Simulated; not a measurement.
# Timings for CH2ClSi: PBE, CCSD(T) and more

CH2ClSi has 5 atoms, and is taken here with a charge of −1 and with spin multiplicity 1. A run at the CCSD(T)/def2-TZVPPD level (170 basis functions) needed 21 s, on 2 threads of an Arm Neoverse V1.

Neighbour distances: Si–C 1.64 Å, Cl–H 1.29 Å, C–H 1.08 Å. No bond of normal length joins CHSi and HCl, which come within 3.27 Å. Single points, computed with an electronic-structure code. Settings: def2-TZVPPD (170 functions). Each one ran with 2 threads of an Arm Neoverse V1.
- PBE-D4: 1.5 s; energy −788.59327 hartree
- r²SCAN-D4: 3.2 s; energy −788.89133 hartree
- B3LYP-D4: 2.5 s; energy −789.02212 hartree
- PBE0-D4: 2.1 s; energy −788.64989 hartree, HOMO–LUMO gap 3.32 eV
- ωB97M-V: 6.5 s; energy −788.91151 hartree
- CCSD(T) (11 frozen orbitals): 21 s; energy −787.95979 hartree, correlation energy −0.55908 hartree

On like hardware and at like settings, r²SCAN-D4 took about 2.1 times as long as PBE-D4, ωB97M-V about 4.3 times and CCSD(T) about 14 times.

The CCSD(T) run was launched with `dft run in.yaml --threads 2 --pin off --events-out ev --progress --plain --max-ram 4352MiB`.

Each time is the wall time of a single run on a shared host, where other jobs can slow it. The times of the program are those of a development build of December 2026. Unless noted, its times include a search for a lower state from other starts. Results belong to these settings; their convergence is not shown here.
